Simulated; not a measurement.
# The cost of calculations on C2H2OZn

C2H2OZn has 6 atoms, and is taken here as neutral and with spin multiplicity 1. A run at the r²SCAN-D4/def2-SVP level (83 basis functions) finished in 2.9 s, on 2 threads of an Intel Xeon at 2.5 GHz (Skylake/Cascade Lake). Every run below took under ten seconds.

Neighbour distances: Zn–C 1.87 Å, C–O 1.18 Å, C–C 1.28 Å. No bond of normal length joins C2OZn, H and H, which come within 0.81 Å. Single points, computed with an electronic-structure code. Each run used 2 threads of an Intel Xeon at 2.5 GHz (Skylake/Cascade Lake).
- r²SCAN-D4 (def2-SVP, 83 functions; no search from other starts): 2.9 s; energy −1931.39689 hartree
- HF (STO-3G, 35 functions): 4.5 s; energy −1906.92543 hartree

No ratio is drawn from the two times, since the runs differ in settings.

The r²SCAN-D4/def2-SVP run was launched with `dft run input.yaml --threads 2 --pin off --max-ram 4350MiB --events-out events.jsonl --progress --plain --runs-dir runs`.

Each time is the wall time of a single run on a shared host, where other jobs can slow it. The program was a development build of December 2026, and later builds may differ in speed. Unless noted, its times include a search for a lower state from other starts. Results belong to these settings; their convergence is not shown here.
